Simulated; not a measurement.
Timings for VAl6: PBE, MP2 and more

VAl6 has 7 atoms, and is taken here with a charge of −1 and with spin multiplicity 1. A run at the MP2/def2-TZVPD level (306 basis functions) took 1.7 min, on 4 threads of an Arm Neoverse V1, building on an earlier run. Every run below took under five minutes.

Neighbour distances: V–Al 2.43 to 2.51 Å, Al–Al 2.60 to 2.83 Å. Single points, computed with an electronic-structure code. Settings: no search from other starts. Hardware for each run: 4 threads of an Arm Neoverse V1.

Method        Basis                       Energy (hartree)  Correlation energy (hartree)  HOMO–LUMO gap (eV)  Wall time  Notes
PBE-D4        def2-TZVPD (306 functions)  −2397.70999       –                             0.71                9.0 s      started from an earlier run; also forces
revPBE-D4     def2-TZVPD (306 functions)  −2398.32824       –                             0.73                8.0 s      started from an earlier run
r²SCAN-D4     def2-TZVPD (306 functions)  −2398.49774       –                             0.83                19 s       started from an earlier run
HF            STO-3G (72 functions)       −2366.38423       –                             5.48                1.5 s
CAM-B3LYP-D4  def2-TZVPD (306 functions)  −2398.60022       –                             3.59                1.7 min    started from an earlier run
PBE0-D4       def2-TZVPD (306 functions)  −2397.76883       –                             2.01                28 s       started from an earlier run
PBE-QIDH      def2-TZVPD (306 functions)  −2397.06931       –                             –                   41 s       35 frozen orbitals; started from an earlier run
MP2           def2-TZVPD (306 functions)  −2395.20006       −1.00425                      –                   1.7 min    35 frozen orbitals; started from an earlier run

No ratio to PBE-D4/def2-TZVPD is drawn for the higher levels, since the runs differ in settings. The highest filled level lies above zero in at least one run, where the extra charge is then held only by the finite basis.

The MP2/def2-TZVPD run was launched with:
    dft run in.yaml --threads 4 --pin off --events-out ev --progress --plain --max-ram 4787MiB

Times are wall-clock times, each measured once on a host shared with other jobs, which makes it rough. The program was a development build of December 2026, and later builds may differ in speed. Results belong to these settings; their convergence is not shown here.
